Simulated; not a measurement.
# What PBE and CCSDT(Q) cost for GeSiPH

GeSiPH has 4 atoms, and is taken here as neutral and with spin multiplicity 1. A run at the CCSDT(Q)/cc-pVDZ level (68 basis functions) needed 2.0 min, on 1 thread of an Intel Xeon at 2.5 GHz.

Neighbour distances: Ge–P 2.18 Å, Si–P 2.09 Å, Ge–H 1.56 Å. Single points, run with an electronic-structure code. Settings: cc-pVDZ (68 functions). Each run used 1 thread of an Intel Xeon at 2.5 GHz.

| Method | Energy (hartree) | Correlation energy (hartree) | Dipole (D) | Wall time | Notes |
| --- | --- | --- | --- | --- | --- |
| PBE | −2707.73222 | – | – | 37 s | unrestricted |
| r²SCAN | −2708.27715 | – | 0.61 | 1.7 min | unrestricted; also forces |
| HF | −2705.50939 | – | – | 67 s | unrestricted |
| HSE06 | −2707.81813 | – | – | 43 s | unrestricted |
| PBE0 | −2707.82967 | – | – | 9.5 s |  |
| ωB97M-V | −2708.18786 | – | 0.96 | 81 s | unrestricted; also forces |
| B2PLYP | −2707.66871 | – | – | 82 s | 24 frozen orbitals; unrestricted |
| MRCISD+Q(8,8) | −2705.82962 | – | – | 2.7 min | frozen core |
| SC-NEVPT2(8,8) | −2705.77767 | – | – | 2.4 min | frozen core |
| CCSD(T) | −2705.83296 | −0.33118 | – | 39 s | 24 frozen orbitals; also forces |
| BCCD(T) | −2705.83300 | −0.33122 | – | 46 s | 24 frozen orbitals |
| CCSDT(Q) | −2705.83694 | −0.33515 | – | 2.0 min | 24 frozen orbitals |

No ratio to PBE is drawn for the higher levels, because of different settings or searches for a lower state. ⟨S²⟩ of the unrestricted determinant reaches 0.83, against 0.00 for a pure spin state. CCSDT(Q) lies 3.98 millihartree below CCSD(T). A busy host probably lengthened several of these runs.

The CCSDT(Q) run was launched with `dft run in.yaml --threads 1 --pin off --events-out ev --progress --plain --max-ram 2393MiB`.

Times are wall-clock times, each measured once on a host shared with other jobs, which makes it rough. The times of the program are those of a development build of December 2026. Unless noted, its times include a search for a lower state from other starts. The results hold for the settings shown, and need not be converged.
